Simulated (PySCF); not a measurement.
Timings for CeH2OF3: M06-L and ωB97X

CeH2OF3 has 7 atoms, and is taken here with a charge of −1 and with spin multiplicity 1. A run at the ωB97X level (97 basis functions) took 6.7 s in PySCF, on 2 threads of an Arm Neoverse V1, building on an earlier run. Every run below took under ten seconds.

Neighbour distances: Ce–F 2.27 to 2.42 Å, Ce–O 2.81 Å, Ce–H 2.58 Å, O–H 0.96 to 1.03 Å. Single points with forces, computed with PySCF 2.14.0. Settings: Ce lcecp-0-SVP with ECP48, F def2-SVP, O def2-SVP, H def2-SVP (97 functions); density fitting; 2 f electrons in the core, outside the multiplicity; started from an earlier run. Each run used 2 threads of an Arm Neoverse V1.

Method  Energy (hartree)  HOMO–LUMO gap (eV)  Wall time
M06-L   −402.54721        4.71                8.3 s
ωB97X   −402.51580        9.99                6.7 s

No ratio is drawn from the two times, because of a start from an earlier run.

The ωB97X run was launched with:
    OMP_NUM_THREADS=2 python run.py

Times are wall-clock times, each measured once on a shared host, where other jobs can slow it. Results belong to these settings; their convergence is not shown here.
